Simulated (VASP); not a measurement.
# Timings for Ba2MgTaO6: PBE and HSE06

The system is a crystal of composition Ba2MgTaO6. A run at the HSE06 level (10 atoms, 2×2×2 k mesh) finished in 7.9 min in VASP, with 1 MPI rank on an AMD EPYC 7R13 (Zen 3).

Cell: 10 atoms, space group Fm-3m, edges of 5.727 Å, angles of 60°, 13.28 Å³ per atom. Single points with forces and stress, run with VASP 6.6.1. Settings: no spin polarisation. Each one ran with 1 MPI rank on an AMD EPYC 7R13 (Zen 3).

| Method | Basis | k mesh | Gap (eV) | Pressure (GPa) | Largest force (eV/Å) | Wall time | Notes |
| --- | --- | --- | --- | --- | --- | --- | --- |
| PBE | PAW (Ba_sv, Mg, O, Ta_pv), 600 eV | 6×6×6 | none | 15.1 | 2.357 | 2.6 min | also fields on a grid |
| HSE06 | PAW (Ba_sv, Mg, O, Ta_pv), 520 eV | 2×2×2 | none | 11.4 | 1.964 | 7.9 min | PRECFOCK = Fast |

No cost ratio is given, since the runs differ in settings. The forces show that the atoms are well away from equilibrium. The time of HSE06 includes a first step with PBE, which took 37 s. A busy host probably lengthened the runs of PBE and HSE06.

Each step of the HSE06 run was launched with `mpirun -np 1 vasp_std > vasp.out`.

Times are wall-clock times, each measured once on a host shared with other jobs, which makes it rough. The 2×2×2 mesh is coarse, and a denser one would cost more. The results hold for the settings shown, and need not be converged.
